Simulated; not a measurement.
# What r²SCAN and PBE0 cost for C2H2AlLiO

C2H2AlLiO (SMILES [Li][O][AlH][C]#C) has 7 atoms, and is taken here as neutral and with spin multiplicity 3, which need not be its ground state. A run at the PBE0/def2-TZVPD level (192 basis functions) finished in 3.5 min, on 2 threads of an Intel Xeon at 2.5 GHz (Skylake/Cascade Lake).

Neighbour distances include: Al–O 1.67 Å, Al–C 1.94 Å, C–C 1.22 Å, Li–O 1.62 Å. Single point, run with an electronic-structure code. Settings: def2-TZVPD (192 functions); unrestricted. PBE0 took 3.5 min on 2 threads of an Intel Xeon at 2.5 GHz (Skylake/Cascade Lake). Result: energy −402.20992 hartree.

Another geometry was used too. Neighbour distances include: Al–O 1.64 Å, Al–C 1.96 Å, C–C 1.21 Å, Li–O 1.60 Å. Single point, computed with an electronic-structure code. Settings: def2-SVP (79 functions); unrestricted; no search from other starts. r²SCAN-D4 took 7.8 s on 2 threads of an Intel Xeon at 2.5 GHz (Skylake/Cascade Lake). Result: energy −402.13428 hartree.

The PBE0/def2-TZVPD run was launched with `dft run input.yaml --threads 2 --pin off --max-ram 4350MiB --events-out events.jsonl --progress --plain --runs-dir runs`.

Each time is the wall time of a single run on a host shared with other jobs, which makes it rough. The program was a development build of December 2026, and later builds may differ in speed. Unless noted, its times include a search for a lower state from other starts. Results belong to these settings; their convergence is not shown here.
